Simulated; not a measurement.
Timings for ZnH3SOF: PBE, CCSD(T) and more

ZnH3SOF has 7 atoms, and is taken here as neutral and with spin multiplicity 1. A run at the CCSD(T)/def2-TZVPP level (210 basis functions) needed 90 s, on 4 threads of an Arm Neoverse V1. Every run below took under five minutes.

Neighbour distances include: Zn–S 2.19 Å, Zn–O 1.77 Å, S–H 1.34 Å, F–H 0.95 Å. No bond of normal length joins ZnH2SO and HF, which come within 2.21 Å. The geometry need not be a minimum. Single points, computed with an electronic-structure code. Each one ran with 4 threads of an Arm Neoverse V1.

Method     Basis                       Energy (hartree)  Correlation energy (hartree)  HOMO–LUMO gap (eV)  Wall time  Notes
LDA        def2-TZVPP (210 functions)  −2349.17126       –                             –                   1.0 s
PBE-D4     def2-TZVPP (210 functions)  −2354.01200       –                             –                   1.6 s
B97M-V     def2-TZVPP (210 functions)  −2354.09777       –                             –                   7.0 s
r²SCAN-D4  def2-TZVPP (210 functions)  −2354.50272       –                             –                   3.5 s
HF         STO-3G (40 functions)       −2324.01484       –                             –                   0.40 s
B3LYP-D4   def2-TZVPP (210 functions)  −2354.69731       –                             –                   2.3 s
PBE0-D4    def2-TZVPP (210 functions)  −2354.05840       –                             7.13                2.5 s
ωB97M-V    def2-TZVPP (210 functions)  −2354.44855       –                             –                   7.0 s
PBE-QIDH   def2-TZVPP (210 functions)  −2353.70415       –                             –                   4.1 s      16 frozen orbitals
MP2        def2-QZVPP (374 functions)  −2352.90044       −1.30597                      –                   12 s       16 frozen orbitals
RPA@PBE    def2-TZVPP (210 functions)  −2353.17133       −1.71916                      –                   3.7 s      16 frozen orbitals
CCSD(T)    def2-TZVPP (210 functions)  −2352.74968       −1.21785                      –                   90 s       16 frozen orbitals

With matching settings and hardware, PBE-QIDH/def2-TZVPP took about 2.6 times as long as PBE-D4/def2-TZVPP, RPA@PBE/def2-TZVPP about 2.3 times and CCSD(T)/def2-TZVPP about 56 times. No ratio to PBE-D4/def2-TZVPP is drawn for MP2/def2-QZVPP, since the runs differ in settings.

The CCSD(T)/def2-TZVPP run was launched with:
    dft run in.yaml --threads 4 --pin off --events-out ev --progress --plain --max-ram 9574MiB

Each time is the wall time of a single run on a host shared with other jobs, which makes it rough. The program was a development build of December 2026, and later builds may differ in speed. Unless noted, its times include a search for a lower state from other starts. The results hold for the settings shown, and need not be converged.
